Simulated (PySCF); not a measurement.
# How long does PBE0 take for C3H11B2Cl2N?

C3H11B2Cl2N has 19 atoms, and is taken here as neutral and with spin multiplicity 1. An NMR calculation at the PBE0/pcSseg-1 level (205 basis functions) took 93 s in PySCF, on 1 thread of an Intel Xeon at 2.5 GHz. Every run below took under five minutes.

Neighbour distances include: B–Cl 1.80 to 1.83 Å, C–N 1.47 to 1.50 Å, B–N 1.59 Å, B–C 1.61 Å. NMR calculations, computed with PySCF 2.14.0 (with in-house routines). Settings: pcSseg-1 (205 functions); density fitting. Each run used 1 thread of an Intel Xeon at 2.5 GHz.

| Method | Mean C shielding (ppm) | Mean H shielding (ppm) | HOMO–LUMO gap (eV) | Wall time | Notes |
| --- | --- | --- | --- | --- | --- |
| CAM-B3LYP | 124.4 | 28.70 | 10.44 | 1.9 min |  |
| PBE0 | 127.5 | 28.48 | 8.20 | 93 s | continuum solvent, chloroform; also field gradients |

No cost ratio is given, since the runs differ in settings.

Times are wall-clock times, each measured once on a host shared with other jobs, which makes it rough. Results belong to these settings; their convergence is not shown here.
